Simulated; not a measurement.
# The cost of calculations on Ti2ReOs

The system is a crystal of composition Ti2ReOs. A relaxation of cell and atoms at the r²SCAN level (4 atoms, 14×14×14 k mesh) took 77 s, on 1 thread of an Intel Xeon Platinum 8488C (Sapphire Rapids). Every run below took under five minutes.

Starting cell: 4 atoms, space group Fm-3m, edges of 4.379 Å, angles of 60°, 14.84 Å³ per atom. Relaxations of cell and atoms, computed with an electronic-structure code. Settings: a 14×14×14 k mesh; no spin polarisation.
- PBE (plane waves to 420 eV with PAW): 41 s on 1 thread of an Arm Neoverse V2; relaxed volume 14.97 Å³/atom, no gap
- r²SCAN (plane waves to 500 eV with PAW): 77 s on 1 thread of an Intel Xeon Platinum 8488C (Sapphire Rapids); relaxed volume 14.77 Å³/atom, no gap

No ratio is drawn from the two times, since the runs differ in hardware and settings.

The r²SCAN run was launched with `dft run input.yaml --threads 1 --pin off --max-ram 2560MiB --backend cpu --events-out ev --progress --plain --runs-dir out`.

Times are wall-clock times, each measured once on a host shared with other jobs, which makes it rough. The program was a development build of December 2026, and later builds may differ in speed. The results hold for the settings shown, and need not be converged.
